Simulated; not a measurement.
# C7H7O: results and run times by method

C7H7O (SMILES [CH2]c1cccc(O)c1) has 15 atoms, and is taken here as neutral and with spin multiplicity 2. A run at the B2PLYP/def2-TZVPPD level needed 87 s, on 8 threads of an Intel Xeon at 2.5 GHz (Skylake/Cascade Lake).

Neighbour distances: C–O 1.36 Å, C–C 1.38 to 1.42 Å, O–H 0.96 Å, C–H 1.08 to 1.09 Å. Single points, run with an electronic-structure code. Settings: def2-TZVPPD; unrestricted. Each one ran with 8 threads of an Intel Xeon at 2.5 GHz (Skylake/Cascade Lake).

| Method | Energy (hartree) | Wall time | Notes |
| --- | --- | --- | --- |
| LDA | −343.23565 | 24 s |  |
| PBE-D4 | −345.85364 | 24 s |  |
| r²SCAN-D4 | −346.08451 | 36 s |  |
| B3LYP-D4 | −346.30253 | 42 s |  |
| PBE0-D4 | −345.87799 | 42 s |  |
| ωB97M-V | −346.13360 | 79 s |  |
| B2PLYP | −345.97841 | 87 s | 8 frozen orbitals |

No ratio to PBE-D4 is drawn for the higher levels, because of searches for a lower state.

The B2PLYP run was launched with `dft run input.yaml --threads 8 --pin off --max-ram 22528MiB --backend cpu --events-out ev --progress --plain --runs-dir out`.

Times are wall-clock times, each measured once on a shared host, where other jobs can slow it. The times of the program are those of a development build of December 2026. Unless noted, its times include a search for a lower state from other starts. Results belong to these settings; their convergence is not shown here.
